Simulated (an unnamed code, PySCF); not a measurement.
Timings for SiH2OIF: PBE, CCSD(T) and more

SiH2OIF (SMILES O[SiH](F)I) has 6 atoms, and is taken here as neutral and with spin multiplicity 1. A run at the CCSD(T)/def2-SVP level (82 basis functions) took 24 s in the unnamed code, on 1 thread of an Arm Neoverse V2.

Neighbour distances include: Si–I 2.43 Å, Si–F 1.59 Å, Si–O 1.62 Å, Si–H 1.47 Å. Single points, computed with the unnamed code. Settings: def2-SVP (82 functions); core potential. Each run used 1 thread of an Arm Neoverse V2.

Method   Energy (hartree)  Correlation energy (hartree)  HOMO–LUMO gap (eV)  Wall time  Notes
BLYP     −763.28628        –                             5.76                6.3 s
PBE      −763.03409        –                             5.85                6.3 s
r²SCAN   −763.38746        –                             6.50                14 s
HF       −760.96759        –                             14.25               2.4 s
HSE06    −763.07627        –                             7.18                8.1 s
PBE0     −763.09122        –                             7.96                8.1 s
ωB97M-V  −763.29019        –                             12.11               81 s
B2PLYP   −762.82910        –                             –                   11 s       11 frozen orbitals
MP2      −761.54964        −0.58205                      –                   3.0 s      11 frozen orbitals
RPA@PBE  −761.81133        −0.88387                      –                   12 s       11 frozen orbitals
CCSD(T)  −761.58308        −0.61550                      –                   24 s       11 frozen orbitals

On like hardware and at like settings, B2PLYP took about 1.7 times as long as PBE, MP2 about 0.47 times and RPA@PBE about 1.9 times. A ratio under one can come from fewer iterations or a quieter host. No ratio to PBE is drawn for CCSD(T), since the runs differ in settings. MP2 gives 95 % of the correlation energy of CCSD(T).

The geometry is the same as above. Single points with forces, run with PySCF 2.14.0. Settings: def2-SVP (82 functions); core potential. Hardware for each run: 1 thread of an Intel Xeon at 2.7 GHz.

Method  Energy (hartree)  Correlation energy (hartree)  HOMO–LUMO gap (eV)  Dipole (D)  Notes
BLYP    −763.28628        –                             5.76                1.25
HF      −760.96759        –                             14.25               1.25
PBE0    −763.09122        –                             7.96                1.26
MP2     −761.54964        −0.58205                      –                   –           11 frozen orbitals

The CCSD(T) run was launched with:
    dft run job.yaml --threads 1 --pin off --max-ram 2610MiB --events-out events.jsonl --progress --plain --runs-dir runs

Times are wall-clock times, each measured once on a host shared with other jobs, which makes it rough. The unnamed code was a development build of December 2026, and later builds may differ in speed. Unless noted, its times include a search for a lower state from other starts. Results belong to these settings; their convergence is not shown here.
